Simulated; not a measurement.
The cost of calculations on CoF2

CoF2 has 3 atoms, and is taken here with a charge of −1 and with spin multiplicity 5, which need not be its ground state. A run at the PBE0-D4/def2-TZVPD level (128 basis functions) took 11 s, on 4 threads of an Arm Neoverse V2. Every run below took under a minute.

Neighbour distances: Co–F 1.72 Å. Single points, computed with an electronic-structure code. Settings: def2-TZVPD (128 functions); unrestricted; no search from other starts. Each one ran with 4 threads of an Arm Neoverse V2.

Method     Energy (hartree)  Wall time  Notes
PBE-D4     −1582.18889       7.5 s      started from an earlier run
r²SCAN-D4  −1582.51657       19 s       started from an earlier run
PBE0-D4    −1582.18559       11 s

No ratio to PBE-D4 is drawn for r²SCAN-D4 or PBE0-D4, because of different settings or a start from an earlier run. The highest filled level lies above zero in at least one run, where the extra charge is then held only by the finite basis.

The PBE0-D4 run was launched with:
    dft run in.yaml --threads 4 --pin off --events-out ev --progress --plain --max-ram 3916MiB

Each time is the wall time of a single run on a host shared with other jobs, which makes it rough. The times of the program are those of a development build of December 2026. The results hold for the settings shown, and need not be converged.
